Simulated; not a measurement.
What PBEsol and r²SCAN cost for LaCuO2

The system is a crystal of composition LaCuO2. A relaxation of cell and atoms at the r²SCAN+rVV10 level (8 atoms, 6×6×2 k mesh) took 47 s, on 4 threads of an Intel Xeon 6975P-C (Granite Rapids).

Starting cell: 8 atoms, space group P4/nmm, edges of 3.429, 3.429 and 10.261 Å, angles of 90°, 15.08 Å³ per atom. Relaxation of cell and atoms, computed with an electronic-structure code. Further output: fields on a grid. Settings: plane waves to 500 eV with PAW; a 6×6×2 k mesh; no spin polarisation. r²SCAN+rVV10 took 47 s on 4 threads of an Intel Xeon 6975P-C (Granite Rapids). Result: relaxed volume 15.17 Å³/atom, no gap.

Starting cell: 8 atoms, space group P4/nmm, edges of 3.299, 3.299 and 9.332 Å, angles of 90°, 12.70 Å³ per atom. Relaxation of cell and atoms, run with an electronic-structure code. Further output: fields on a grid. Settings: plane waves to 420 eV with PAW; a 6×6×2 k mesh; no spin polarisation. PBEsol took 46 s on 4 threads of an Intel Xeon 6975P-C (Granite Rapids). Result: relaxed volume 15.08 Å³/atom, no gap.

The r²SCAN+rVV10 run was launched with:
    dft run input.yaml --threads 4 --pin off --max-ram 4608MiB --backend cpu --events-out ev --progress --plain --runs-dir out

Each time is the wall time of a single run on a shared host, where other jobs can slow it. The program was a development build of December 2026, and later builds may differ in speed. Results belong to these settings; their convergence is not shown here.
